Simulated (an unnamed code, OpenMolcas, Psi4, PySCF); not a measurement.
# How long does CCSD(T) take for CH3NO?

CH3NO (SMILES CN=O) has 6 atoms, and is taken here as neutral and with spin multiplicity 3, which need not be its ground state. A run at the CCSD(T)/def2-TZVP level (111 basis functions) finished in 1.8 min in the unnamed code, on 1 thread of an Arm Neoverse V1.

Neighbour distances: N–O 1.19 Å, C–N 1.47 Å, C–H 1.09 Å. Single points, computed with Psi4 1.11. Settings: def2-TZVP (111 functions); unrestricted.

| Method | Energy (hartree) | Correlation energy (hartree) | Dipole (D) | Hardware | Notes |
| --- | --- | --- | --- | --- | --- |
| PBE | −169.64268 | – | 2.20 | 1 thread, Intel Xeon 6975P-C (Granite Rapids) |  |
| r²SCAN | −169.74536 | – | 2.27 | 1 thread, AMD EPYC 9R45 (Zen 5) |  |
| HF | −168.89244 | – | 2.38 | 1 thread, Intel Xeon 6975P-C (Granite Rapids) |  |
| B3LYP | −169.83677 | – | 2.30 | 1 thread, AMD EPYC 9R45 (Zen 5) | also forces |
| PBE0 | −169.64379 | – | 2.29 | 1 thread, AMD EPYC 9R45 (Zen 5) |  |
| ωB97M-V | −169.76608 | – | 2.30 | 1 thread, Intel Xeon 6975P-C (Granite Rapids) |  |
| DSD-PBEP86 | −169.54579 | – | – | 1 thread, Intel Xeon 6975P-C (Granite Rapids) | 3 frozen orbitals; density fitting for correlation |
| MP2 | −169.44377 | −0.55134 | – | 1 thread, Intel Xeon 6975P-C (Granite Rapids) | 3 frozen orbitals |
| MP3 | −169.46387 | −0.57143 | – | 1 thread, Intel Xeon 6975P-C (Granite Rapids) | 3 frozen orbitals |
| CCSD | −169.47405 | −0.58162 | – | 1 thread, Intel Xeon 6975P-C (Granite Rapids) | 3 frozen orbitals |

MP2 gives 95 % of the correlation energy of CCSD.

The geometry is the same as above. Single points, run with PySCF 2.14.0. Settings: def2-TZVP (111 functions); unrestricted. Hardware for each run: 1 thread of an Arm Neoverse V1.

| Method | Energy (hartree) | Dipole (D) | Notes |
| --- | --- | --- | --- |
| PBE | −169.64268 | 2.20 |  |
| r²SCAN | −169.74536 | 2.27 |  |
| PBE0 | −169.64379 | 2.29 |  |
| B2PLYP | −169.70062 | – | 3 frozen orbitals |

The geometry is the same as above. Single points, computed with OpenMolcas 26.06. Settings: def2-TZVP (111 functions); unrestricted. Hardware for each run: 1 thread of an Arm Neoverse V1.

| Method | Energy (hartree) | Dipole (D) |
| --- | --- | --- |
| PBE | −169.64268 | 2.20 |
| r²SCAN | −169.74535 | 2.27 |
| HF | −168.89244 | 2.38 |
| B3LYP | −169.83677 | 2.30 |

The geometry is the same as above. Single points, computed with the unnamed code. Settings: def2-TZVP (111 functions); unrestricted. Each one ran with 1 thread of an Arm Neoverse V1.

| Method | Energy (hartree) | Correlation energy (hartree) | Wall time | Notes |
| --- | --- | --- | --- | --- |
| revPBE | −169.78984 | – | 7.5 s |  |
| r²SCAN | −169.74536 | – | 13 s |  |
| HF | −168.89244 | – | 4.5 s |  |
| B3LYP | −169.83677 | – | 9.3 s |  |
| MP2 | −169.44377 | −0.55134 | 4.8 s | 3 frozen orbitals |
| CCSD(T) | −169.49692 | −0.60448 | 1.8 min | 3 frozen orbitals |

No ratio to revPBE is drawn for the higher levels, because of different settings or searches for a lower state. MP2 gives 91 % of the correlation energy of CCSD(T).

The CCSD(T) run was launched with `dft run in.yaml --threads 1 --pin off --max-ram 3480MiB --events-out events.jsonl --progress --plain --runs-dir runs`.

Times are wall-clock times, each measured once on a host shared with other jobs, which makes it rough. The unnamed code was a development build of December 2026, and later builds may differ in speed. Unless noted, its times include a search for a lower state from other starts. Results belong to these settings; their convergence is not shown here.
